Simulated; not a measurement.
C4H5F3O2 at 3 levels of theory: results, times and hardware

C4H5F3O2 (SMILES OC1(C(F)(F)F)COC1) has 14 atoms, and is taken here as neutral and with spin multiplicity 1. A run at the CCSD(T)/def2-SVP level (151 basis functions) needed 5.6 min, on 2 threads of an AMD EPYC (Zen 3). Every run below took under ten minutes.

Neighbour distances include: C–F 1.34 to 1.35 Å, C–O 1.39 to 1.43 Å, C–C 1.52 to 1.55 Å, O–H 0.97 Å. Single points, computed with an electronic-structure code. Each run used 2 threads of an AMD EPYC (Zen 3).

Method   Basis                       Energy (hartree)  Correlation energy (hartree)  Wall time  Notes
MP2      def2-TZVPP (349 functions)  −604.50770        −1.86259                      66 s       9 frozen orbitals
CCSD(T)  def2-SVP (151 functions)    −603.44633        −1.53275                      5.6 min    9 frozen orbitals

No cost ratio is given, since the runs differ in settings.

Another geometry was used too. Neighbour distances include: C–F 1.33 to 1.35 Å, C–O 1.39 to 1.43 Å, C–C 1.53 to 1.54 Å, O–H 0.97 Å. Single point, computed with an electronic-structure code. Settings: def2-SVP (151 functions); no search from other starts. r²SCAN-D4 took 8.4 s on 2 threads of an AMD EPYC (Zen 3). Result: energy −604.63006 hartree, HOMO–LUMO gap 7.06 eV.

The CCSD(T)/def2-SVP run was launched with:
    dft run input.yaml --threads 2 --pin off --max-ram 5220MiB --events-out events.jsonl --progress --plain --runs-dir runs

Each time is the wall time of a single run on a host shared with other jobs, which makes it rough. The times of the program are those of a development build of December 2026. Unless noted, its times include a search for a lower state from other starts. The results hold for the settings shown, and need not be converged.
